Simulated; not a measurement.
# What PBEsol and r²SCAN cost for ScFe2

The system is a crystal of composition ScFe2. A run at the r²SCAN level (6 atoms, 6×6×6 k mesh) took 2.0 min, on 1 thread of an Arm Neoverse V2.

Starting cell: 6 atoms, space group Imma, edges of 5.665 Å, angles of 136.5°, 107.1° and 88.9°, 19.07 Å³ per atom. Relaxation of cell and atoms, run with an electronic-structure code. Further output: populations. Settings: plane waves to 420 eV with PAW; a 6×6×6 k mesh; spin-polarised. PBEsol took 11 min on 1 thread of an Arm Neoverse V1. Result: relaxed volume 13.57 Å³/atom, no gap, net moment 0.32 μB.

Another cell: 6 atoms, space group Imma, edges of 5.710 Å, angles of 136.7°, 106.6° and 89.2°, 19.48 Å³ per atom. Single point with forces, stress and populations, computed with an electronic-structure code. Settings: plane waves to 500 eV with PAW; a 6×6×6 k mesh; spin-polarised. r²SCAN took 2.0 min on 1 thread of an Arm Neoverse V2. Result: no gap, pressure −14.7 GPa, largest force 0.474 eV/Å, net moment 9.78 μB.

The r²SCAN run was launched with `dft run input.yaml --threads 1 --pin off --max-ram 2560MiB --backend cpu --events-out ev --progress --plain --runs-dir out`.

Times are wall-clock times, each measured once on a shared host, where other jobs can slow it. The program was a development build of December 2026, and later builds may differ in speed. With spin, its times can include a search for a lower state. Some runs may not have reached the lowest state. Results belong to these settings; their convergence is not shown here.
